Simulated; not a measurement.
# The cost of calculations on CH4FOSi

CH4FOSi has 8 atoms, and is taken here with a charge of −1 and with spin multiplicity 1. A run at the CCSD(T)/def2-SVP level (80 basis functions) took 4.8 s, on 1 thread of an Intel Xeon Platinum 8259CL (Cascade Lake). Every run below took under ten seconds.

Neighbour distances include: Si–F 1.67 Å, Si–O 1.71 Å, Si–C 1.76 Å, Si–H 1.53 Å. Single points, run with an electronic-structure code. Settings: def2-SVP (80 functions). Each one ran with 1 thread of an Intel Xeon Platinum 8259CL (Cascade Lake).

| Method | Energy (hartree) | Correlation energy (hartree) | Wall time | Notes |
| --- | --- | --- | --- | --- |
| BLYP | −504.83793 | – | 1.6 s |  |
| PBE | −504.51243 | – | 1.8 s |  |
| r²SCAN | −504.76815 | – | 2.9 s |  |
| HF | −503.23122 | – | 0.81 s |  |
| B3LYP | −504.91730 | – | 1.7 s |  |
| PBE0-D4 | −504.55537 | – | 1.8 s |  |
| ωB97M-V | −504.80382 | – | 6.9 s |  |
| B2PLYP | −504.57996 | – | 3.3 s | 8 frozen orbitals |
| MP2 | −503.85125 | −0.62004 | 1.0 s | 8 frozen orbitals |
| RPA@PBE | −504.15771 | −0.96567 | 2.8 s | 8 frozen orbitals |
| CCSD(T) | −503.89550 | −0.66428 | 4.8 s | 8 frozen orbitals |

At the same numerical settings on the same kind of machine, B2PLYP took about 2.1 times as long as BLYP, MP2 about 0.66 times and RPA@PBE about 1.8 times. A ratio under one can come from fewer iterations or a quieter host. No ratio to BLYP is drawn for CCSD(T), since the runs differ in settings. MP2 gives 93 % of the correlation energy of CCSD(T).

The CCSD(T) run was launched with `dft run in.yaml --threads 1 --pin off --max-ram 3480MiB --events-out events.jsonl --progress --plain --runs-dir runs`.

Times are wall-clock times, each measured once on a host shared with other jobs, which makes it rough. The program was a development build of December 2026, and later builds may differ in speed. Unless noted, its times include a search for a lower state from other starts. Results belong to these settings; their convergence is not shown here.
